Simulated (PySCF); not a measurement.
C6H7F3Si: results and run times by method

C6H7F3Si (SMILES FC(F)(F)CC1=CC=C[SiH2]1) has 17 atoms, and is taken here as neutral and with spin multiplicity 1. An NMR calculation at the PBE0/pcSseg-1 level (212 basis functions) took 55 s in PySCF, on 1 thread of an AMD EPYC 7R43 (Zen 3). Every run below took under five minutes.

Neighbour distances include: Si–C 1.87 to 1.89 Å, C–F 1.33 to 1.34 Å, C–C 1.35 to 1.51 Å, Si–H 1.49 Å. NMR calculations, computed with PySCF 2.14.0 (with in-house routines). Settings: pcSseg-1 (212 functions); density fitting. Hardware for each run: 1 thread of an AMD EPYC 7R43 (Zen 3).

Method  Mean C shielding (ppm)  Mean H shielding (ppm)  HOMO–LUMO gap (eV)  Wall time  Notes
PBE     53.0                    26.06                   3.26                90 s
PBE0    57.2                    26.08                   5.15                55 s       continuum solvent, cyclohexane

No cost ratio is given, since the runs differ in settings.

Times are wall-clock times, each measured once on a shared host, where other jobs can slow it. The results hold for the settings shown, and need not be converged.
